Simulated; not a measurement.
# What PBE and CCSD(T) cost for C3H9CuFP

C3H9CuFP has 15 atoms, and is taken here with a charge of +1 and with spin multiplicity 2. A run at the CCSD(T)/def2-TZVPP level (356 basis functions) needed 64 s, on one NVIDIA H100 GPU and 2 threads of an AMD EPYC 7R13 (Zen 3).

Neighbour distances: Cu–P 2.14 Å, Cu–F 1.77 Å, C–P 1.82 Å, C–H 1.09 Å. Single points, computed with an electronic-structure code. Settings: unrestricted. Each one ran with one NVIDIA H100 GPU and 2 threads of an AMD EPYC 7R13 (Zen 3).

| Method | Basis | Energy (hartree) | Correlation energy (hartree) | Wall time | Notes |
| --- | --- | --- | --- | --- | --- |
| PBE-D4 | def2-TZVPP (356 functions) | −2200.67439 | – | 28 s |  |
| r²SCAN-D4 | def2-TZVPP (356 functions) | −2201.18542 | – | 11 s |  |
| B3LYP-D4 | def2-TZVPP (356 functions) | −2201.42149 | – | 7.5 s |  |
| PBE0-D4 | def2-TZVPP (356 functions) | −2200.72109 | – | 8.5 s |  |
| ωB97M-V | def2-TZVPP (356 functions) | −2201.10964 | – | 11 s |  |
| B2PLYP | def2-TZVPP (356 functions) | −2200.73994 | – | 11 s | 18 frozen orbitals |
| MP2 | def2-QZVPP (668 functions) | −2199.40530 | −1.44419 | 13 s | 18 frozen orbitals |
| CCSD(T) | def2-TZVPP (356 functions) | −2199.32156 | −1.42477 | 64 s | 18 frozen orbitals |

No ratio to PBE-D4/def2-TZVPP is drawn for the higher levels, because of different settings or searches for a lower state.

The CCSD(T)/def2-TZVPP run was launched with `dft run in.yaml --threads 2 --pin off --events-out ev --progress --plain --max-ram 20480MiB --backend cuda --devices 0, --max-vram 18GiB`.

Times are wall-clock times, each measured once on a host shared with other jobs, which makes it rough. Other jobs may have used the GPU too. The program was a development build of December 2026, and later builds may differ in speed. Unless noted, its times include a search for a lower state from other starts. Results belong to these settings; their convergence is not shown here.
